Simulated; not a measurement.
# CH5AlSi: results and run times by method

CH5AlSi (SMILES [CH2]1[AlH][SiH2]1) has 8 atoms, and is taken here as neutral and with spin multiplicity 1. A run at the CCSD(T)/def2-TZVPP level (185 basis functions) needed 21 s, on 2 threads of an Arm Neoverse V1.

Neighbour distances include: Al–Si 2.33 Å, Si–C 1.92 Å, Al–C 1.95 Å, Si–H 1.49 Å. Single points, computed with an electronic-structure code. Each run used 2 threads of an Arm Neoverse V1.

| Method | Basis | Energy (hartree) | Correlation energy (hartree) | HOMO–LUMO gap (eV) | Dipole (D) | Wall time | Notes |
| --- | --- | --- | --- | --- | --- | --- | --- |
| LDA | def2-TZVPP (185 functions) | −570.38941 | – | 2.30 | – | 1.2 s |  |
| BLYP-D4 | def2-TZVPP (185 functions) | −572.98599 | – | 2.42 | – | 2.1 s |  |
| B97M-V | def2-TZVPP (185 functions) | −572.87625 | – | 2.72 | – | 8.5 s |  |
| r²SCAN-D4 | def2-TZVPP (185 functions) | −572.92252 | – | 2.85 | 1.05 | 4.4 s | also forces |
| HSE06-D4 | def2-TZVPP (185 functions) | −572.70255 | – | 3.39 | – | 2.9 s |  |
| PBE0-D4 | def2-TZVPP (185 functions) | −572.71829 | – | 4.15 | – | 2.2 s |  |
| ωB97X-V | def2-TZVPP (185 functions) | −572.90233 | – | 8.24 | – | 8.0 s |  |
| B2PLYP | def2-TZVPP (185 functions) | −572.71960 | – | – | – | 4.5 s | 11 frozen orbitals |
| MP2 | def2-QZVPP (347 functions) | −572.00704 | −0.39783 | – | – | 14 s | 11 frozen orbitals |
| RPA@PBE | def2-TZVPP (185 functions) | −572.24729 | −0.69563 | – | – | 4.0 s | 11 frozen orbitals |
| CCSD(T) | def2-TZVPP (185 functions) | −572.02322 | −0.43151 | – | – | 21 s | 11 frozen orbitals |

At the same numerical settings on the same kind of machine, B2PLYP/def2-TZVPP took about 3.6 times as long as LDA/def2-TZVPP, RPA@PBE/def2-TZVPP about 3.2 times and CCSD(T)/def2-TZVPP about 17 times. No ratio to LDA/def2-TZVPP is drawn for r²SCAN-D4/def2-TZVPP or MP2/def2-QZVPP, since the runs differ in settings.

The CCSD(T)/def2-TZVPP run was launched with `dft run in.yaml --threads 2 --pin off --events-out ev --progress --plain --max-ram 4352MiB`.

Each time is the wall time of a single run on a host shared with other jobs, which makes it rough. The program was a development build of December 2026, and later builds may differ in speed. Unless noted, its times include a search for a lower state from other starts. The results hold for the settings shown, and need not be converged.
